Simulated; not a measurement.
# The cost of calculations on CHCl3

CHCl3 has 5 atoms, and is taken here as neutral and with spin multiplicity 1. A run at the CCSD(T)/def2-TZVPP level (171 basis functions) took 52 s, on 2 threads of an Arm Neoverse V1. Every run below took under a minute.

Neighbour distances: Cl–Cl 2.46 Å, C–Cl 1.52 Å, Cl–H 1.31 Å. No bond of normal length joins CCl2 and HCl, which come within 2.15 Å. Single points, run with an electronic-structure code. Settings: def2-TZVPP (171 functions). Each one ran with 2 threads of an Arm Neoverse V1.

| Method | Energy (hartree) | Correlation energy (hartree) | HOMO–LUMO gap (eV) | Wall time | Notes |
| --- | --- | --- | --- | --- | --- |
| PBE-D4 | −1418.58454 | – | – | 1.9 s |  |
| r²SCAN-D4 | −1419.06846 | – | – | 4.5 s |  |
| B3LYP-D4 | −1419.23267 | – | – | 2.7 s |  |
| PBE0-D4 | −1418.67378 | – | 3.60 | 3.1 s |  |
| ωB97M-V | −1419.08437 | – | – | 8.5 s |  |
| CCSD(T) | −1417.62376 | −0.84110 | – | 52 s | 16 frozen orbitals |

At the same numerical settings on the same kind of machine, r²SCAN-D4 took about 2.4 times as long as PBE-D4, ωB97M-V about 4.6 times and CCSD(T) about 28 times.

The CCSD(T) run was launched with `dft run in.yaml --threads 2 --pin off --events-out ev --progress --plain --max-ram 4352MiB`.

Each time is the wall time of a single run on a host shared with other jobs, which makes it rough. The times of the program are those of a development build of December 2026. Unless noted, its times include a search for a lower state from other starts. The results hold for the settings shown, and need not be converged.
